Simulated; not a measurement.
# The cost of calculations on GaH2SF3

GaH2SF3 has 7 atoms, and is taken here with a charge of +1 and with spin multiplicity 2. A run at the PBE0-D4/def2-TZVP level (190 basis functions) took 6.0 s, on 4 threads of an Arm Neoverse V2, building on an earlier run. Every run below took under a minute.

Neighbour distances: Ga–S 2.55 Å, Ga–F 1.76 to 1.77 Å, S–H 1.37 Å. Single points, computed with an electronic-structure code. Settings: def2-TZVP (190 functions); unrestricted; no search from other starts; started from an earlier run. Each one ran with 4 threads of an Arm Neoverse V2.

| Method | Energy (hartree) | Wall time |
| --- | --- | --- |
| PBE-D4 | −2622.91057 | 7.5 s |
| r²SCAN-D4 | −2623.48791 | 11 s |
| PBE0-D4 | −2622.95239 | 6.0 s |

No ratio to PBE-D4 is drawn for r²SCAN-D4 or PBE0-D4, because of a start from an earlier run.

The PBE0-D4 run was launched with `dft run in.yaml --threads 4 --pin off --events-out ev --progress --plain --max-ram 3916MiB`.

Each time is the wall time of a single run on a shared host, where other jobs can slow it. The times of the program are those of a development build of December 2026. The results hold for the settings shown, and need not be converged.
